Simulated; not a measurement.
# KLaF4: results and run times by method

The system is a crystal of composition KLaF4. A relaxation of cell and atoms at the r²SCAN+rVV10 level (6 atoms, 6×6×6 k mesh) needed 50 s, on 2 threads of an AMD EPYC 7R13 (Zen 3). Every run below took under a minute.

Starting cell: 6 atoms, space group R-3m, edges of 7.374 Å, angles of 33°, 17.62 Å³ per atom. Relaxation of cell and atoms, computed with an electronic-structure code. Settings: plane waves to 500 eV with PAW; a 6×6×6 k mesh; no spin polarisation. r²SCAN+rVV10 took 50 s on 2 threads of an AMD EPYC 7R13 (Zen 3). Result: relaxed volume 17.48 Å³/atom, gap 7.04 eV.

Starting cell: 6 atoms, space group R-3m, edges of 7.119 Å, angles of 34.3°, 17.02 Å³ per atom. Relaxation of cell and atoms, computed with an electronic-structure code. Further output: fields on a grid. Settings: plane waves to 420 eV with PAW; a 6×6×6 k mesh; no spin polarisation. PBEsol took 25 s on 2 threads of an AMD EPYC 7R13 (Zen 3). Result: relaxed volume 17.62 Å³/atom, gap 6.40 eV.

The r²SCAN+rVV10 run was launched with `dft run input.yaml --threads 2 --pin off --max-ram 20275MiB --backend cpu --events-out ev --progress --plain --runs-dir out`.

Times are wall-clock times, each measured once on a host shared with other jobs, which makes it rough. The program was a development build of December 2026, and later builds may differ in speed. Gaps are read on the k mesh, which can miss the band edges. The results hold for the settings shown, and need not be converged.
